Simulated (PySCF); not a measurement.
# C6H12ClFO at 2 levels of theory: results, times and hardware

C6H12ClFO (SMILES CC(C)(CF)OCCCl) has 21 atoms, and is taken here as neutral and with spin multiplicity 1. An NMR calculation at the B3LYP/pcSseg-1 level (220 basis functions) needed 45 s in PySCF, on 1 thread of an Arm Neoverse V1. Every run below took under a minute.

Neighbour distances include: C–Cl 1.79 Å, C–F 1.38 Å, C–O 1.40 to 1.42 Å, C–C 1.51 to 1.53 Å. NMR calculations, run with PySCF 2.14.0 (with in-house routines). Settings: pcSseg-1 (220 functions); density fitting. Each one ran with 1 thread of an Arm Neoverse V1.

| Method | Mean C shielding (ppm) | Mean H shielding (ppm) | HOMO–LUMO gap (eV) | Wall time | Notes |
| --- | --- | --- | --- | --- | --- |
| B3LYP | 122.4 | 28.82 | 8.02 | 45 s |  |
| PBE0 | 128.6 | 28.59 | 8.52 | 51 s | continuum solvent, dimethylsulfoxide |

No ratio is drawn from the two times, since the runs differ in settings.

Times are wall-clock times, each measured once on a host shared with other jobs, which makes it rough. The results hold for the settings shown, and need not be converged.
